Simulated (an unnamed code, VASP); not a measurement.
# How long does r²SCAN take for CaAl2Sb2?

The system is a crystal of composition CaAl2Sb2. A relaxation of cell and atoms at the r²SCAN level (5 atoms, 5×5×3 k mesh) needed 2.4 min in the unnamed code, on 1 thread of an Intel Xeon Platinum 8259CL (Cascade Lake).

Starting cell: 5 atoms, space group P-3m1, edges of 4.399, 4.399 and 7.394 Å, angles of 90°, 90° and 120°, 24.78 Å³ per atom. Relaxation of cell and atoms, run with the unnamed code. Further output: fields on a grid. Settings: plane waves to 500 eV with PAW; a 5×5×3 k mesh; no spin polarisation. r²SCAN took 2.4 min on 1 thread of an Intel Xeon Platinum 8259CL (Cascade Lake). Result: relaxed volume 25.90 Å³/atom, no gap.

Another cell: 5 atoms, space group P-3m1, edges of 4.981, 4.981 and 6.044 Å, angles of 90°, 90° and 120°, 25.98 Å³ per atom. Single point with forces and stress, run with VASP 6.6.1. Settings: plane waves to 500 eV with PAW (Al, Ca_sv, Sb); a 6×6×4 k mesh; no spin polarisation; PBE. Result: no gap, pressure 0.8 GPa, largest force 0.034 eV/Å.

The r²SCAN run was launched with `dft run input.yaml --threads 1 --pin off --max-ram 2560MiB --backend cpu --events-out ev --progress --plain --runs-dir out`.

Each time is the wall time of a single run on a shared host, where other jobs can slow it. The unnamed code was a development build of December 2026, and later builds may differ in speed. Results belong to these settings; their convergence is not shown here.
